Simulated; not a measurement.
# What PBE and PBE0 cost for Sn4S6F4

Sn4S6F4 has 14 atoms, and is taken here as neutral and with spin multiplicity 3, which need not be its ground state. A run at the PBE0-D4/def2-TZVP level (546 basis functions) took 33 s, on one NVIDIA H100 GPU and 2 threads of an AMD EPYC 7R13 (Zen 3). Every run below took under a minute.

Neighbour distances: Sn–S 2.44 Å, Sn–F 1.95 Å. Single points, computed with an electronic-structure code. Settings: def2-TZVP (546 functions); unrestricted; no search from other starts; density fitting; core potential. Hardware for each run: one NVIDIA H100 GPU and 2 threads of an AMD EPYC 7R13 (Zen 3).

| Method | Energy (hartree) | Wall time | Notes |
| --- | --- | --- | --- |
| PBE-D4 | −3645.06997 | 30 s | started from an earlier run |
| r²SCAN-D4 | −3646.43002 | 33 s | started from an earlier run |
| PBE0-D4 | −3645.23655 | 33 s |  |

No ratio to PBE-D4 is drawn for r²SCAN-D4 or PBE0-D4, because of different settings or a start from an earlier run. A busy host probably lengthened the runs of PBE-D4, r²SCAN-D4 and PBE0-D4.

The PBE0-D4 run was launched with `dft run in.yaml --threads 2 --pin off --events-out ev --progress --plain --max-ram 32768MiB --backend cuda --devices 0, --max-vram 18GiB`.

Times are wall-clock times, each measured once on a shared host, where other jobs can slow it. Other jobs may have used the GPU too. The times of the program are those of a development build of December 2026. The results hold for the settings shown, and need not be converged.
